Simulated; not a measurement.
Timings for C3H3BCl2: r²SCAN and PBE0

C3H3BCl2 (SMILES CC#CB(Cl)Cl) has 9 atoms, and is taken here as neutral and with spin multiplicity 3, which need not be its ground state. A run at the PBE0/def2-SVPD level (158 basis functions) needed 59 s, on 2 threads of an Intel Xeon at 2.7 GHz. Every run below took under five minutes.

Neighbour distances: B–Cl 1.77 Å, C–C 1.23 to 1.45 Å, B–C 1.51 Å, C–H 1.11 Å. Single point, computed with an electronic-structure code. Settings: def2-SVPD (158 functions); unrestricted. PBE0 took 59 s on 2 threads of an Intel Xeon at 2.7 GHz. Result: energy −1060.41790 hartree.

Another geometry was used too. Neighbour distances: B–Cl 1.73 Å, C–C 1.21 to 1.44 Å, B–C 1.50 Å, C–H 1.09 Å. Single point, run with an electronic-structure code. Settings: def2-SVP (107 functions); unrestricted; no search from other starts. r²SCAN-D4 took 6.9 s on 2 threads of an Intel Xeon at 2.7 GHz. Result: energy −1060.72919 hartree.

The PBE0/def2-SVPD run was launched with:
    dft run input.yaml --threads 2 --pin off --max-ram 4350MiB --events-out events.jsonl --progress --plain --runs-dir runs

Each time is the wall time of a single run on a shared host, where other jobs can slow it. The times of the program are those of a development build of December 2026. Unless noted, its times include a search for a lower state from other starts. The results hold for the settings shown, and need not be converged.
